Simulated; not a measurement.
# B2Si2H8 at 2 levels of theory: results, times and hardware

B2Si2H8 (SMILES [BH3-][SiH+]B[SiH3]) has 12 atoms, and is taken here as neutral and with spin multiplicity 1. A run at the r²SCAN-D4/def2-SVP level (104 basis functions) needed 0.92 s, on 2 threads of an Intel Xeon 6975P-C (Granite Rapids). Every run below took under ten seconds.

Neighbour distances: B–Si 1.91 to 1.98 Å, Si–H 1.47 to 1.48 Å, B–H 1.18 to 1.20 Å. Single points, computed with an electronic-structure code. Each one ran with 2 threads of an Intel Xeon 6975P-C (Granite Rapids).
- r²SCAN-D4 (def2-SVP, 104 functions; no search from other starts): 0.92 s; energy −633.05966 hartree, HOMO–LUMO gap 2.85 eV
- HF (STO-3G, 36 functions): 0.12 s; energy −624.51777 hartree

No ratio is drawn from the two times, since the runs differ in settings.

The r²SCAN-D4/def2-SVP run was launched with `dft run input.yaml --threads 2 --pin off --max-ram 4350MiB --events-out events.jsonl --progress --plain --runs-dir runs`.

Each time is the wall time of a single run on a host shared with other jobs, which makes it rough. The times of the program are those of a development build of December 2026. Unless noted, its times include a search for a lower state from other starts. Results belong to these settings; their convergence is not shown here.
